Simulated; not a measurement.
# What HF and r²SCAN cost for SiPH5OF

SiPH5OF (SMILES O[PH2+][SiH2]F) has 9 atoms, and is taken here with a charge of +1 and with spin multiplicity 1. A run at the r²SCAN-D4/def2-SVP level (89 basis functions) finished in 2.4 s, on 1 thread of an Intel Xeon Platinum 8259CL (Cascade Lake). Every run below took under ten seconds.

Neighbour distances include: Si–P 2.33 Å, Si–F 1.60 Å, P–O 1.58 Å, P–H 1.38 to 1.39 Å. Single points, computed with an electronic-structure code. Each one ran with 1 thread of an Intel Xeon Platinum 8259CL (Cascade Lake).
- r²SCAN-D4 (def2-SVP, 89 functions; no search from other starts): 2.4 s; energy −808.21965 hartree, HOMO–LUMO gap 6.27 eV
- HF (STO-3G, 33 functions): 0.28 s; energy −797.12966 hartree

No cost ratio is given, since the runs differ in settings.

The r²SCAN-D4/def2-SVP run was launched with `dft run input.yaml --threads 1 --pin off --max-ram 2610MiB --events-out events.jsonl --progress --plain --runs-dir runs`.

Times are wall-clock times, each measured once on a host shared with other jobs, which makes it rough. The times of the program are those of a development build of December 2026. Unless noted, its times include a search for a lower state from other starts. Results belong to these settings; their convergence is not shown here.
